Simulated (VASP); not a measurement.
# Ba4HfZr3O12: results and run times by method

The system is a periodic cell of composition Ba4HfZr3O12. A run at the HSE06 level (40 atoms, 1×1×1 k mesh) finished in 26 min in VASP, with 1 MPI rank on a virtual AMD Turin.

Cell: 40 atoms, edges of 8.349 Å, angles of 90°, 14.55 Å³ per atom. Single points with forces and stress, run with VASP 6.6.1. Settings: no spin polarisation.

| Method | Basis | k mesh | Gap (eV) | Pressure (GPa) | Largest force (eV/Å) | Wall time | Hardware | Notes |
| --- | --- | --- | --- | --- | --- | --- | --- | --- |
| PBEsol | PAW (Ba_sv, Hf_pv, O, Zr_sv), 700 eV | 1×1×1 shifted | 4.02 | 0.7 | 0.169 | 7.0 min | 1 MPI rank, Intel Xeon Platinum 8488C (Sapphire Rapids) | symmetry off |
| HSE06 | PAW (Ba_sv, Hf_pv, O, Zr_sv), 520 eV | 1×1×1 | 4.62 | 3.6 | 0.141 | 26 min | 1 MPI rank, virtual AMD Turin | PRECFOCK = Fast |

No ratio is drawn from the two times, since the runs differ in hardware and settings. The time of HSE06 includes a first step with PBE, which took 2.8 min. A busy host probably lengthened the run of HSE06.

Each step of the HSE06 run was launched with `mpirun -np 1 vasp_gam > vasp.out`.

Each time is the wall time of a single run on a host shared with other jobs, which makes it rough. Gaps are read on the k mesh, which can miss the band edges. The 1×1×1 mesh is coarse, and a denser one would cost more. The results hold for the settings shown, and need not be converged.
